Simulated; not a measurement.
# C5H6BFO at 3 levels of theory: results, times and hardware

C5H6BFO (SMILES Cc1coc(BF)c1) has 14 atoms, and is taken here as neutral and with spin multiplicity 1. A run at the CCSD(T)/def2-SVP level (142 basis functions) finished in 30 s, on 4 threads of an Arm Neoverse V1. Every run below took under a minute.

Neighbour distances include: C–O 1.34 to 1.38 Å, B–F 1.33 Å, C–C 1.38 to 1.49 Å, B–C 1.53 Å. Single points, computed with an electronic-structure code. Hardware for each run: 4 threads of an Arm Neoverse V1.

| Method | Basis | Energy (hartree) | Correlation energy (hartree) | Wall time | Notes |
| --- | --- | --- | --- | --- | --- |
| MP2 | def2-TZVPP (332 functions) | −393.38953 | −1.37668 | 8.4 s | 8 frozen orbitals |
| CCSD(T) | def2-SVP (142 functions) | −392.75312 | −1.19299 | 30 s | 8 frozen orbitals |

No cost ratio is given, since the runs differ in settings.

Another geometry was used too. Neighbour distances include: C–O 1.33 to 1.36 Å, B–F 1.32 Å, C–C 1.37 to 1.49 Å, B–C 1.53 Å. Single point, computed with an electronic-structure code. Settings: def2-SVP (142 functions); no search from other starts. r²SCAN-D4 took 1.8 s on 4 threads of an Arm Neoverse V1. Result: energy −393.59687 hartree.

The CCSD(T)/def2-SVP run was launched with `dft run input.yaml --threads 4 --pin off --max-ram 7830MiB --events-out events.jsonl --progress --plain --runs-dir runs`.

Each time is the wall time of a single run on a host shared with other jobs, which makes it rough. The program was a development build of December 2026, and later builds may differ in speed. Unless noted, its times include a search for a lower state from other starts. The results hold for the settings shown, and need not be converged.
